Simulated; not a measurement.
# How long does CCSD(T) take for Al2GeNH7?

Al2GeNH7 (SMILES [NH2][AlH][AlH][GeH3]) has 11 atoms, and is taken here as neutral and with spin multiplicity 1. A run at the CCSD(T)/def2-TZVPP level (261 basis functions) needed 42 s, on 4 threads of an AMD EPYC 9R45 (Zen 5). Every run below took under a minute.

Neighbour distances include: Al–Ge 2.49 Å, Al–Al 2.59 Å, Al–N 1.77 Å, Ge–H 1.54 to 1.55 Å. Single points, computed with an electronic-structure code. Each one ran with 4 threads of an AMD EPYC 9R45 (Zen 5).

| Method | Basis | Energy (hartree) | Correlation energy (hartree) | HOMO–LUMO gap (eV) | Dipole (D) | Wall time | Notes |
| --- | --- | --- | --- | --- | --- | --- | --- |
| BLYP-D4 | def2-TZVPP (261 functions) | −2620.92727 | – | 2.41 | – | 0.80 s |  |
| revPBE-D4 | def2-TZVPP (261 functions) | −2620.61436 | – | 2.43 | – | 0.80 s |  |
| B97M-V | def2-TZVPP (261 functions) | −2620.37252 | – | 2.59 | – | 2.8 s |  |
| r²SCAN-D4 | def2-TZVPP (261 functions) | −2620.78285 | – | 2.73 | 1.33 | 1.8 s | also forces |
| HSE06-D4 | def2-TZVPP (261 functions) | −2620.31016 | – | 3.30 | – | 1.4 s |  |
| PBE0-D4 | def2-TZVPP (261 functions) | −2620.32583 | – | 4.05 | – | 1.2 s |  |
| ωB97X-V | def2-TZVPP (261 functions) | −2620.59099 | – | 8.06 | – | 3.0 s |  |
| B2PLYP | def2-TZVPP (261 functions) | −2620.22551 | – | – | – | 2.2 s | 20 frozen orbitals |
| MP2 | def2-QZVPP (496 functions) | −2618.77351 | −0.92652 | – | – | 8.5 s | 20 frozen orbitals |
| RPA@PBE | def2-TZVPP (261 functions) | −2618.83199 | −1.11258 | – | – | 2.0 s | 20 frozen orbitals |
| CCSD(T) | def2-TZVPP (261 functions) | −2618.49720 | −0.70935 | – | – | 42 s | 20 frozen orbitals |

On like hardware and at like settings, B2PLYP/def2-TZVPP took about 0.79 times as long as B97M-V/def2-TZVPP, RPA@PBE/def2-TZVPP about 0.71 times and CCSD(T)/def2-TZVPP about 15 times. A ratio under one can come from fewer iterations or a quieter host. No ratio to B97M-V/def2-TZVPP is drawn for MP2/def2-QZVPP, since the runs differ in settings.

The CCSD(T)/def2-TZVPP run was launched with `dft run in.yaml --threads 4 --pin off --events-out ev --progress --plain --max-ram 10444MiB`.

Each time is the wall time of a single run on a shared host, where other jobs can slow it. The program was a development build of December 2026, and later builds may differ in speed. Unless noted, its times include a search for a lower state from other starts. Results belong to these settings; their convergence is not shown here.
